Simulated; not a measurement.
# Timings for K8Ta8O23: PBE, HSE06 and more

The system is a supercell of composition K8Ta8O23 with a charge of +2 per cell. A run at the HSE06 level (39 atoms, 1×1×1 shifted k mesh) took 8.6 s, on one NVIDIA H100 GPU and 2 threads of an AMD EPYC 7R13 (Zen 3).

Cell: 39 atoms, edges of 8.049 Å, angles of 90°, 13.37 Å³ per atom. Single points with forces, computed with an electronic-structure code. Settings: no spin polarisation. Hardware for each run: one NVIDIA H100 GPU and 2 threads of an AMD EPYC 7R13 (Zen 3).
- PBE (plane waves to 420 eV with PAW; 2×2×2 shifted mesh): 2.7 s; gap 2.94 eV, largest force 0.106 eV/Å
- r²SCAN (plane waves to 500 eV with PAW; 1×1×1 shifted mesh): 2.6 s; gap 3.34 eV, largest force 0.479 eV/Å
- HSE06 (plane waves to 420 eV with PAW; 1×1×1 shifted mesh): 8.6 s; gap 4.40 eV, largest force 0.831 eV/Å

No ratio to PBE is drawn for r²SCAN or HSE06, since the runs differ in settings.

Each time is the wall time of a single run on a shared host, where other jobs can slow it. Other jobs may have used the GPU too. The program was a development build of December 2026, and later builds may differ in speed. Gaps lie between the cell's highest filled and lowest empty level on the k mesh. The 1×1×1 mesh is coarse, and a denser one would cost more. Results belong to these settings; their convergence is not shown here.
